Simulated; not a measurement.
# How long does PBE0 take for Cu5Te4?

Cu5Te4 has 9 atoms, and is taken here with a charge of −1 and with spin multiplicity 3, which need not be its ground state. A run at the PBE0-D4/def2-SVP level (259 basis functions) finished in 97 s, on 4 threads of an Arm Neoverse V1.

Neighbour distances: Te–Te 2.95 Å, Cu–Te 2.53 to 2.55 Å, Cu–Cu 2.44 to 2.59 Å. Single points, computed with an electronic-structure code. Settings: def2-SVP (259 functions); unrestricted; no search from other starts; core potential. Each one ran with 4 threads of an Arm Neoverse V1.
- PBE-D4 (started from an earlier run): 41 s; energy −9272.82413 hartree
- r²SCAN-D4 (started from an earlier run): 3.3 min; energy −9274.43746 hartree
- PBE0-D4: 97 s; energy −9272.88357 hartree

No ratio to PBE-D4 is drawn for r²SCAN-D4 or PBE0-D4, because of different settings or a start from an earlier run. The highest filled level lies above zero in at least one run, where the extra charge is then held only by the finite basis.

The PBE0-D4 run was launched with `dft run in.yaml --threads 4 --pin off --events-out ev --progress --plain --max-ram 6963MiB`.

Each time is the wall time of a single run on a host shared with other jobs, which makes it rough. The times of the program are those of a development build of December 2026. The results hold for the settings shown, and need not be converged.
